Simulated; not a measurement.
# The cost of calculations on Hf31AlO63

The system is a supercell of composition Hf31AlO63 with a charge of +2 per cell. A run at the HSE06 level (95 atoms, 1×1×1 shifted k mesh) needed 1.7 min, on one NVIDIA GB200 GPU and 8 threads of an Arm Neoverse V2. Every run below took under five minutes.

Cell: 95 atoms, edges of 10.192, 10.353 and 10.541 Å, angles of 90°, 99.6° and 90°, 11.54 Å³ per atom. Single point with forces, populations and analysis of states, computed with an electronic-structure code. Settings: plane waves to 420 eV with PAW; a 1×1×1 shifted k mesh; spin-polarised; symmetry off. HSE06 took 1.7 min on one NVIDIA GB200 GPU and 8 threads of an Arm Neoverse V2. Result: gap 0.49 eV, largest force 0.243 eV/Å, net moment 1.00 μB.

At one k point in this cell, the results of HSE06 may be off.

Another structure of this composition, at the start: 95 atoms, edges of 10.457, 10.035 and 10.083 Å, angles of 90°, 11.14 Å³ per atom. Relaxation of the atoms, computed with an electronic-structure code. Further output: populations. Settings: plane waves to 420 eV with PAW; a 1×1×1 shifted k mesh; spin-polarised; symmetry off. PBEsol took 31 s on one NVIDIA GB300 GPU and 8 threads of an Arm Neoverse V2. Result: gap 0.03 eV, net moment 1.00 μB.

The HSE06 run was launched with `dft run in.yaml --threads 8 --pin off --max-ram 118750MiB --runs-dir r --events-out ev --progress --plain --backend cuda --devices 0, --max-vram 170GiB`.

Each time is the wall time of a single run on a host shared with other jobs, which makes it rough. Other jobs may have used the GPU too. The program was a development build of December 2026, and later builds may differ in speed. With spin, its times can include a search for a lower state. Gaps lie between the cell's highest filled and lowest empty level on the k mesh. Results belong to these settings; their convergence is not shown here.
